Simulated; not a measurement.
# BSi99C100: results and run times by method

The system is a supercell of composition BSi99C100 with a charge of −1 per cell. A relaxation of the atoms at the HSE06 level (200 atoms, 1×1×1 k mesh) finished in 19 min, on 8 threads of an Intel Xeon 6975P-C (Granite Rapids).

Starting cell: 200 atoms, edges of 15.395, 15.395 and 10.082 Å, angles of 90°, 90° and 120°, 10.35 Å³ per atom. Relaxation of the atoms, computed with an electronic-structure code. Further output: field gradients. Settings: plane waves to 450 eV with PAW (an earlier set); a 1×1×1 k mesh; no spin polarisation. HSE06 took 19 min on 8 threads of an Intel Xeon 6975P-C (Granite Rapids). Result: gap 3.40 eV.

Starting cell: 200 atoms, edges of 15.395, 15.395 and 10.082 Å, angles of 90°, 90° and 120°, 10.35 Å³ per atom. Its atoms' positions may differ from those above. Relaxation of the atoms, run with an electronic-structure code. Further output: field gradients. Settings: plane waves to 450 eV with PAW (an earlier set); a 1×1×1 k mesh; no spin polarisation. PBE took 48 s on 8 threads of an Intel Xeon 6975P-C (Granite Rapids). Result: gap 2.46 eV.

The HSE06 run was launched with `dft run input.yaml --threads 8 --pin off --max-ram 22528MiB --backend cpu --events-out ev --progress --plain --runs-dir out`.

Each time is the wall time of a single run on a shared host, where other jobs can slow it. The times of the program are those of a development build of December 2026. Gaps lie between the cell's highest filled and lowest empty level on the k mesh. Results belong to these settings; their convergence is not shown here.
